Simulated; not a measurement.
# Timings for LiGa15N15: PBE and PBE0

The system is a supercell of composition LiGa15N15 with a charge of +1 per cell. A run at the PBE0 level (31 atoms, 1×1×1 shifted k mesh) took 21 s, on 8 threads of an Intel Xeon Platinum 8581C (Emerald Rapids), building on an earlier run. Every run below took under a minute.

Cell: 31 atoms, edges of 6.437, 6.437 and 10.487 Å, angles of 90°, 90° and 120°, 12.14 Å³ per atom. Single points with forces, run with an electronic-structure code. Settings: plane waves to 420 eV with PAW (an earlier set); a 1×1×1 shifted k mesh; no spin polarisation; started from an earlier run. Hardware for each run: 8 threads of an Intel Xeon Platinum 8581C (Emerald Rapids).

| Method | Gap (eV) | Largest force (eV/Å) | Wall time | Notes |
| --- | --- | --- | --- | --- |
| PBE | 2.10 | 0.019 | 1.3 s | also populations and analysis of states |
| PBE0 | 3.94 | 0.278 | 21 s |  |

No ratio is drawn from the two times, since the runs differ in settings. The gap is 1.84 eV wider with PBE0 than with PBE. At one k point in this cell, the results of PBE0 may be off.

The PBE0 run was launched with `dft run input.yaml --threads 8 --pin off --max-ram 18841MiB --backend cpu --events-out ev --progress --plain --runs-dir out`.

Times are wall-clock times, each measured once on a host shared with other jobs, which makes it rough. The times of the program are those of a development build of December 2026. Gaps lie between the cell's highest filled and lowest empty level on the k mesh. The 1×1×1 mesh is coarse, and a denser one would cost more. The results hold for the settings shown, and need not be converged.
